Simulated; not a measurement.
# Timings for Al12SnP11: PBEsol and HSE06

The system is a supercell of composition Al12SnP11 with a charge of −1 per cell. A run at the HSE06 level (24 atoms, 1×1×1 shifted k mesh) needed 11 s, on one NVIDIA H100 GPU and 4 threads of an AMD EPYC 7R13 (Zen 3). Every run below took under a minute.

Cell: 24 atoms, edges of 7.736, 7.736 and 11.604 Å, angles of 60°, 20.46 Å³ per atom. Single point with forces, populations and analysis of states, run with an electronic-structure code. Settings: plane waves to 420 eV with PAW; a 1×1×1 shifted k mesh; no spin polarisation; symmetry off. HSE06 took 11 s on one NVIDIA H100 GPU and 4 threads of an AMD EPYC 7R13 (Zen 3). Result: largest force 0.050 eV/Å.

At one k point in this cell, the results of HSE06 may be off.

Starting cell: 24 atoms, edges of 7.736, 7.736 and 11.604 Å, angles of 60°, 20.46 Å³ per atom. Its atoms' positions may differ from those above. Relaxation of the atoms, computed with an electronic-structure code. Further output: populations. Settings: plane waves to 420 eV with PAW; a 1×1×1 shifted k mesh; no spin polarisation; symmetry off. PBEsol took 9.2 s on one NVIDIA H100 GPU and 4 threads of an AMD EPYC 7R13 (Zen 3). Result: gap 0.77 eV.

The HSE06 run was launched with `dft run in.yaml --threads 4 --pin off --max-ram 61750MiB --runs-dir r --events-out ev --progress --plain --backend cuda --devices 0, --max-vram 37GiB`.

Each time is the wall time of a single run on a shared host, where other jobs can slow it. Other jobs may have used the GPU too. The program was a development build of December 2026, and later builds may differ in speed. Gaps lie between the cell's highest filled and lowest empty level on the k mesh. The 1×1×1 mesh is coarse, and a denser one would cost more. The results hold for the settings shown, and need not be converged.
